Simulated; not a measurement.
# How long does CCSD(T) take for Be6?

Be6 has 6 atoms, and is taken here as neutral and with spin multiplicity 1. A run at the CCSD(T)/def2-TZVPPD level (132 basis functions) needed 10 s, on 4 threads of an Arm Neoverse V2, building on an earlier run. Every run below took under a minute.

Neighbour distances: Be–Be 1.96 to 2.35 Å. Single points, computed with an electronic-structure code. Settings: no search from other starts; started from an earlier run. Each one ran with 4 threads of an Arm Neoverse V2.

| Method | Basis | Energy (hartree) | Correlation energy (hartree) | HOMO–LUMO gap (eV) | Wall time | Notes |
| --- | --- | --- | --- | --- | --- | --- |
| PBE | def2-TZVPD (132 functions) | −88.06187 | – | 0.49 | 0.80 s |  |
| r²SCAN | def2-TZVPD (132 functions) | −88.17682 | – | 0.61 | 1.4 s |  |
| PBE0 | def2-TZVPD (132 functions) | −88.07976 | – | 1.84 | 0.85 s |  |
| CCSD(T) | def2-TZVPPD (132 functions) | −88.05731 | −0.52681 | – | 10 s | no frozen orbitals |

No ratio to PBE/def2-TZVPD is drawn for r²SCAN/def2-TZVPD, PBE0/def2-TZVPD or CCSD(T)/def2-TZVPPD, because of different settings or a start from an earlier run. The T1 diagnostic reaches 0.055, so coupled cluster is less dependable here than usual.

The CCSD(T)/def2-TZVPPD run was launched with `dft run in.yaml --threads 4 --pin off --events-out ev --progress --plain --max-ram 3916MiB`.

Times are wall-clock times, each measured once on a host shared with other jobs, which makes it rough. The program was a development build of December 2026, and later builds may differ in speed. Results belong to these settings; their convergence is not shown here.
